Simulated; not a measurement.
# The cost of calculations on C8H20HfO4

C8H20HfO4 has 33 atoms, and is taken here as neutral and with spin multiplicity 3, which need not be its ground state. A run at the PBE0-D4/def2-SVP level (300 basis functions) finished in 3.5 min, on 4 threads of an Arm Neoverse V1.

Neighbour distances include: Hf–O 1.98 to 2.55 Å, Hf–C 2.23 to 3.09 Å, C–O 1.38 to 1.44 Å, C–C 1.52 Å. Single points, run with an electronic-structure code. Settings: def2-SVP (300 functions); unrestricted; no search from other starts; core potential. Hardware for each run: 4 threads of an Arm Neoverse V1.

| Method | Energy (hartree) | Wall time | Notes |
| --- | --- | --- | --- |
| PBE-D4 | −664.55656 | 27 s | started from an earlier run |
| r²SCAN-D4 | −664.94812 | 1.7 min | started from an earlier run |
| PBE0-D4 | −664.56680 | 3.5 min |  |

No ratio to PBE-D4 is drawn for r²SCAN-D4 or PBE0-D4, because of different settings or a start from an earlier run.

The PBE0-D4 run was launched with `dft run in.yaml --threads 4 --pin off --events-out ev --progress --plain --max-ram 6963MiB`.

Each time is the wall time of a single run on a shared host, where other jobs can slow it. The program was a development build of December 2026, and later builds may differ in speed. The results hold for the settings shown, and need not be converged.
